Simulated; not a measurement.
# SiH2SO: results and run times by method

SiH2SO has 5 atoms, and is taken here as neutral and with spin multiplicity 1. A run at the CCSD(T)/def2-TZVPP level (143 basis functions) took 4.8 s, on 2 threads of an Intel Xeon 6975P-C (Granite Rapids). Every run below took under ten seconds.

Neighbour distances: Si–S 2.09 Å, Si–O 1.51 Å, S–H 1.35 Å, Si–H 1.48 Å. Single points, run with an electronic-structure code. Settings: def2-TZVPP (143 functions). Each run used 2 threads of an Intel Xeon 6975P-C (Granite Rapids).
- PBE-D4: 0.60 s; energy −763.81042 hartree
- r²SCAN-D4: 1.1 s; energy −764.11437 hartree
- B3LYP-D4: 0.85 s; energy −764.24762 hartree
- PBE0-D4: 0.80 s; energy −763.86118 hartree, HOMO–LUMO gap 6.66 eV
- ωB97M-V: 2.4 s; energy −764.13865 hartree
- CCSD(T) (11 frozen orbitals): 4.8 s; energy −763.15503 hartree, correlation energy −0.57776 hartree

With matching settings and hardware, ωB97M-V took about 2.1 times as long as r²SCAN-D4, and CCSD(T) about 4.2 times. No ratio to r²SCAN-D4 is drawn for B3LYP-D4 or PBE0-D4, because of a very short run.

The CCSD(T) run was launched with `dft run in.yaml --threads 2 --pin off --events-out ev --progress --plain --max-ram 4352MiB`.

Each time is the wall time of a single run on a host shared with other jobs, which makes it rough. The times of the program are those of a development build of December 2026. Unless noted, its times include a search for a lower state from other starts. The results hold for the settings shown, and need not be converged.
